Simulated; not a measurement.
C2H8GeO3: results and run times by method

C2H8GeO3 (SMILES C[O][Ge]([CH3])([OH])[OH]) has 14 atoms, and is taken here as neutral and with spin multiplicity 1. A run at the CCSD(T)/def2-TZVPP level (315 basis functions) took 6.5 s, on one NVIDIA H100 GPU and 2 threads of an AMD EPYC 7R13 (Zen 3). Every run below took under ten seconds.

Neighbour distances include: Ge–O 1.77 Å, Ge–C 1.92 Å, C–O 1.41 Å, O–H 0.96 Å. Single points, run with an electronic-structure code. Each one ran with one NVIDIA H100 GPU and 2 threads of an AMD EPYC 7R13 (Zen 3).

Method     Basis                       Energy (hartree)  Correlation energy (hartree)  HOMO–LUMO gap (eV)  Dipole (D)  Wall time  Notes
PBE-D4     def2-TZVPP (315 functions)  −2383.26409       –                             5.80                1.18        2.6 s      also forces
r²SCAN-D4  def2-TZVPP (315 functions)  −2383.76025       –                             6.72                1.24        2.9 s      also forces
PBE0-D4    def2-TZVPP (315 functions)  −2383.33071       –                             8.37                –           2.2 s
ωB97M-V    def2-TZVPP (315 functions)  −2383.69560       –                             12.34               1.29        3.4 s      also forces
ωB97X-V    def2-TZVPP (315 functions)  −2383.63768       –                             12.81               –           5.0 s
B2PLYP     def2-TZVPP (315 functions)  −2383.33942       –                             –                   –           2.9 s      14 frozen orbitals
MP2        def2-QZVPP (614 functions)  −2382.30508       −1.67166                      –                   –           6.0 s      14 frozen orbitals
CCSD(T)    def2-TZVPP (315 functions)  −2381.98009       −1.40356                      –                   –           6.5 s      14 frozen orbitals

No ratio to PBE-D4/def2-TZVPP is drawn for the higher levels, because of different settings or a GPU on a shared host.

The CCSD(T)/def2-TZVPP run was launched with:
    dft run in.yaml --threads 2 --pin off --events-out ev --progress --plain --max-ram 20480MiB --backend cuda --devices 0, --max-vram 18GiB

Each time is the wall time of a single run on a host shared with other jobs, which makes it rough. Other jobs may have used the GPU too. The times of the program are those of a development build of December 2026. Unless noted, its times include a search for a lower state from other starts. The results hold for the settings shown, and need not be converged.
